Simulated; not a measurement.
# How long does B3LYP take for ZrHBrClF3?

ZrHBrClF3 has 7 atoms, and is taken here as neutral and with spin multiplicity 1. A geometry optimisation at the B3LYP-D4/def2-SVP level (128 basis functions) took 38 s, on 4 threads of an Arm Neoverse V2.

Neighbour distances at the start: Zr–Cl 2.48 Å, Zr–F 1.89 Å, Br–H 1.50 Å. No bond of normal length joins ZrClF3 and HBr, which come within 2.57 Å. Geometry optimisation, computed with an electronic-structure code. Settings: def2-SVP (128 functions); core potential. B3LYP-D4 took 38 s on 4 threads of an Arm Neoverse V2. Result: energy −3381.26278 hartree, dipole 2.44 D.

Neighbour distances at the start: Zr–Cl 2.36 Å, Zr–F 1.90 to 1.96 Å, Br–H 1.51 Å. No bond of normal length joins ZrClF3 and HBr, which come within 2.12 Å. Geometry optimisation, computed with an electronic-structure code. Settings: def2-SVP (128 functions); core potential. PBE took 19 s on 4 threads of an Arm Neoverse V2. Result: energy −3380.35540 hartree, dipole 2.48 D.

The B3LYP-D4 run was launched with `dft run input.yaml --threads 4 --pin off --max-ram 5120MiB --backend cpu --events-out ev --progress --plain --runs-dir out`.

Each time is the wall time of a single run on a host shared with other jobs, which makes it rough. The program was a development build of December 2026, and later builds may differ in speed. Unless noted, its times include a search for a lower state from other starts. Results belong to these settings; their convergence is not shown here.
